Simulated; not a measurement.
# What r²SCAN and CCSD(T) cost for CH7SeSi

CH7SeSi (SMILES C[SiH2][SeH2+]) has 10 atoms, and is taken here with a charge of +1 and with spin multiplicity 1. A run at the CCSD(T)/def2-TZVP level (158 basis functions) took 36 s, on 2 threads of an Arm Neoverse V1. Every run below took under a minute.

Neighbour distances include: Si–Se 2.45 Å, Si–C 1.85 Å, Se–H 1.48 Å, Si–H 1.48 Å. Single points, run with an electronic-structure code. Each one ran with 2 threads of an Arm Neoverse V1.

| Method | Basis | Energy (hartree) | Correlation energy (hartree) | HOMO–LUMO gap (eV) | Wall time | Notes |
| --- | --- | --- | --- | --- | --- | --- |
| PBE0 | def2-TZVPD (200 functions) | −2732.66758 | – | 8.51 | 6.9 s | also forces |
| CCSD(T) | def2-TZVP (158 functions) | −2731.13362 | −0.62762 | – | 36 s | 15 frozen orbitals |

No cost ratio is given, since the runs differ in settings.

Another geometry was used too. Neighbour distances include: Si–Se 2.56 Å, Si–C 1.89 Å, Se–H 1.45 Å, Si–H 1.46 Å. Single point, run with an electronic-structure code. Settings: def2-SVP (99 functions); no search from other starts. r²SCAN-D4 took 1.8 s on 2 threads of an Arm Neoverse V1. Result: energy −2732.62224 hartree.

The CCSD(T)/def2-TZVP run was launched with `dft run input.yaml --threads 2 --pin off --max-ram 4350MiB --events-out events.jsonl --progress --plain --runs-dir runs`.

Times are wall-clock times, each measured once on a host shared with other jobs, which makes it rough. The times of the program are those of a development build of December 2026. Unless noted, its times include a search for a lower state from other starts. The results hold for the settings shown, and need not be converged.
